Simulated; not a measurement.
# Timings for AlSiH5Se: LDA, CCSD(T) and more

AlSiH5Se (SMILES [AlH2][Se][SiH3]) has 8 atoms, and is taken here as neutral and with spin multiplicity 1. A run at the CCSD(T)/def2-TZVPP level (202 basis functions) took 86 s, on 2 threads of an Arm Neoverse V1. Every run below took under five minutes.

Neighbour distances: Si–Se 2.28 Å, Al–Se 2.31 Å, Si–H 1.48 Å, Al–H 1.58 Å. Single points, computed with an electronic-structure code. Hardware for each run: 2 threads of an Arm Neoverse V1.

| Method | Basis | Energy (hartree) | Correlation energy (hartree) | HOMO–LUMO gap (eV) | Dipole (D) | Wall time | Notes |
| --- | --- | --- | --- | --- | --- | --- | --- |
| LDA | def2-TZVPP (202 functions) | −2930.85717 | – | 3.84 | – | 1.6 s |  |
| BLYP-D4 | def2-TZVPP (202 functions) | −2936.58253 | – | 3.91 | – | 2.8 s |  |
| B97M-V | def2-TZVPP (202 functions) | −2935.97918 | – | 4.41 | – | 14 s |  |
| r²SCAN-D4 | def2-TZVPP (202 functions) | −2936.47890 | – | 4.51 | 0.76 | 7.0 s | also forces |
| BHLYP-D4 | def2-TZVPP (202 functions) | −2936.54491 | – | 7.43 | – | 4.4 s |  |
| HSE06-D4 | def2-TZVPP (202 functions) | −2936.01419 | – | 5.00 | – | 5.0 s |  |
| PBE0-D4 | def2-TZVPP (202 functions) | −2936.02472 | – | 5.76 | – | 4.4 s |  |
| B2PLYP | def2-TZVPP (202 functions) | −2935.92279 | – | – | – | 7.0 s | 19 frozen orbitals |
| MP2 | def2-QZVPP (379 functions) | −2934.54678 | −0.80169 | – | – | 25 s | 19 frozen orbitals |
| RPA@PBE | def2-TZVPP (202 functions) | −2934.48042 | −0.84960 | – | – | 5.5 s | 19 frozen orbitals |
| CCSD(T) | def2-TZVPP (202 functions) | −2934.22280 | −0.54103 | – | – | 86 s | 19 frozen orbitals |

With matching settings and hardware, B2PLYP/def2-TZVPP took about 4.4 times as long as LDA/def2-TZVPP, RPA@PBE/def2-TZVPP about 3.4 times and CCSD(T)/def2-TZVPP about 54 times. No ratio to LDA/def2-TZVPP is drawn for r²SCAN-D4/def2-TZVPP or MP2/def2-QZVPP, since the runs differ in settings.

The CCSD(T)/def2-TZVPP run was launched with `dft run in.yaml --threads 2 --pin off --events-out ev --progress --plain --max-ram 4352MiB`.

Each time is the wall time of a single run on a host shared with other jobs, which makes it rough. The program was a development build of December 2026, and later builds may differ in speed. Unless noted, its times include a search for a lower state from other starts. The results hold for the settings shown, and need not be converged.
